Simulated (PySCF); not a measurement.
# Timings for C3H8N: B97-2 and PBE0

C3H8N (SMILES C=CC[NH3+]) has 12 atoms, and is taken here with a charge of +1 and with spin multiplicity 1. An NMR calculation at the PBE0/pcSseg-1 level (108 basis functions) finished in 5.7 s in PySCF, on 1 thread of an Arm Neoverse V1. Every run below took under a minute.

Neighbour distances: C–N 1.51 Å, C–C 1.32 to 1.50 Å, N–H 1.03 Å, C–H 1.08 to 1.09 Å. NMR calculations, run with PySCF 2.14.0 (with in-house routines). Settings: density fitting. Hardware for each run: 1 thread of an Arm Neoverse V1.

| Method | Basis | Mean C shielding (ppm) | Mean H shielding (ppm) | HOMO–LUMO gap (eV) | Wall time | Notes |
| --- | --- | --- | --- | --- | --- | --- |
| B97-2 | cc-pVTZ (232 functions) | 84.8 | 26.47 | 7.53 | 16 s | continuum solvent, dichloromethane |
| PBE0 | pcSseg-1 (108 functions) | 77.8 | 26.32 | 7.46 | 5.7 s |  |

No ratio is drawn from the two times, since the runs differ in settings.

Times are wall-clock times, each measured once on a shared host, where other jobs can slow it. The results hold for the settings shown, and need not be converged.
